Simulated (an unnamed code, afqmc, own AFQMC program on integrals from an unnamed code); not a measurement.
What PBE cost for CH3SSi

CH3SSi has 6 atoms, and is taken here as neutral and with spin multiplicity 2. A run at the AFQMC/CISD/def2-TZVP level (123 basis functions) finished in afqmc, on one NVIDIA H100 GPU and 2 threads of an AMD EPYC 7R13 (Zen 3), building on an earlier run.

Neighbour distances: Si–S 2.10 Å, C–S 1.83 Å, C–H 1.10 Å. Single points, computed with the unnamed code. Settings: unrestricted.

Method   Basis                       Energy (hartree)  Correlation energy (hartree)  Wall time  Hardware                                           Notes
PBE      def2-TZVP (123 functions)   −727.21776        –                             4.0 s      1 thread, AMD EPYC 7R13 (Zen 3)
r²SCAN   def2-TZVP (123 functions)   −727.50913        –                             9.0 s      1 thread, AMD EPYC 7R13 (Zen 3)
B3LYP    def2-TZVP (123 functions)   −727.62953        –                             6.5 s      1 thread, AMD EPYC 7R13 (Zen 3)
PBE0     def2-TZVP (123 functions)   −727.27958        –                             4.8 s      1 thread, AMD EPYC 7R13 (Zen 3)
ωB97M-V  def2-TZVP (123 functions)   −727.52180        –                             22 s       1 thread, AMD EPYC 7R13 (Zen 3)
B2PLYP   def2-TZVP (123 functions)   −727.29886        –                             8.5 s      1 thread, AMD EPYC 7R13 (Zen 3)                    11 frozen orbitals
CCSD(T)  def2-TZVPP (157 functions)  −726.57853        −0.49576                      5.5 s      1 × NVIDIA H100 + 1 thread, AMD EPYC 7R13 (Zen 3)  11 frozen orbitals
CCSD(T)  def2-QZVPP (287 functions)  −726.63036        −0.52620                      26 s       1 × NVIDIA H100 + 1 thread, AMD EPYC 7R13 (Zen 3)  11 frozen orbitals

No ratio to PBE/def2-TZVP is drawn for the higher levels, because of different hardware or settings or searches for a lower state. A busy host probably lengthened several of these runs.

The geometry is the same as above. Single point, run with afqmc (an in-house AFQMC program). Settings: def2-TZVP (123 functions); unrestricted; 17 correlated electrons; integrals made beforehand. AFQMC/CISD (phaseless, with the CISD trial state; statistical error 0.31 millihartree), on one NVIDIA H100 GPU and 2 threads of an AMD EPYC 7R13 (Zen 3). Result: energy −726.56846 hartree.

A busy host probably lengthened the run of AFQMC/CISD.

Neighbour distances at the start: Si–S 2.15 Å, C–S 1.74 Å, C–H 1.10 to 1.13 Å. Geometry optimisation, computed with the unnamed code. Settings: def2-SVP (65 functions); unrestricted. PBE0 took 52 s on one NVIDIA H100 GPU and 1 thread of an AMD EPYC 7R13 (Zen 3). Result: energy −726.99727 hartree, dipole 1.82 D.

A busy host probably lengthened the run of PBE0.

The AFQMC/CISD/def2-TZVP run was launched with:
    afqmc ham --method phaseless --trial cisd --walkers 1100 --populations 20 --least-time 60 --time-step 0.005 --steps-per-block 50 --equilibration-blocks 28 --max-blocks 4000 --target-error 0.00024 --factor-cut 1e-05 --start spin_pure --seed 7166 --release-times 0.24,0.5,1 --release-step 0.02 --release-every 4 --taylor-order 6

Times are wall-clock times, each measured once on a host shared with other jobs, which makes it rough. Other jobs may have used the GPU too. The unnamed code was a development build of December 2026, and later builds may differ in speed. Unless noted, its times include a search for a lower state from other starts. Results belong to these settings; their convergence is not shown here.
